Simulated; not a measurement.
# Timings for NaAl15N15: PBE, HSE06 and more

The system is a supercell of composition NaAl15N15. A run at the HSE06 level (31 atoms, 1×1×1 shifted k mesh) took 20 s, on one NVIDIA H100 GPU and 2 threads of an AMD EPYC 7R13 (Zen 3), building on an earlier run. Every run below took under a minute.

Cell: 31 atoms, edges of 6.260, 6.260 and 10.035 Å, angles of 90°, 90° and 120°, 10.98 Å³ per atom. Single points with forces, run with an electronic-structure code. Settings: a 1×1×1 shifted k mesh; spin-polarised; total moment held. Each run used one NVIDIA H100 GPU and 2 threads of an AMD EPYC 7R13 (Zen 3).

| Method | Basis | Gap (eV) | Largest force (eV/Å) | Net moment (μB) | Wall time | Notes |
| --- | --- | --- | --- | --- | --- | --- |
| LDA | PAW (an earlier set), 420 eV | 0.72 | 0.175 | 1.00 | 4.7 s |  |
| PBE | PAW (an earlier set), 550 eV | 1.18 | 0.026 | 1.00 | 3.9 s |  |
| r²SCAN | PAW (an earlier set), 500 eV | 1.69 | 0.170 | 1.00 | 5.7 s |  |
| HSE06 | PAW (an earlier set), 420 eV | 2.15 | 0.233 | 1.00 | 20 s | started from an earlier run; also populations, field gradients and analysis of states |

No ratio to PBE is drawn for r²SCAN or HSE06, since the runs differ in settings. The gap is 1.43 eV wider with HSE06 than with LDA.

Times are wall-clock times, each measured once on a host shared with other jobs, which makes it rough. Other jobs may have used the GPU too. The times of the program are those of a development build of December 2026. With spin, its times can include a search for a lower state. Gaps lie between the cell's highest filled and lowest empty level on the k mesh. The 1×1×1 mesh is coarse, and a denser one would cost more. Results belong to these settings; their convergence is not shown here.
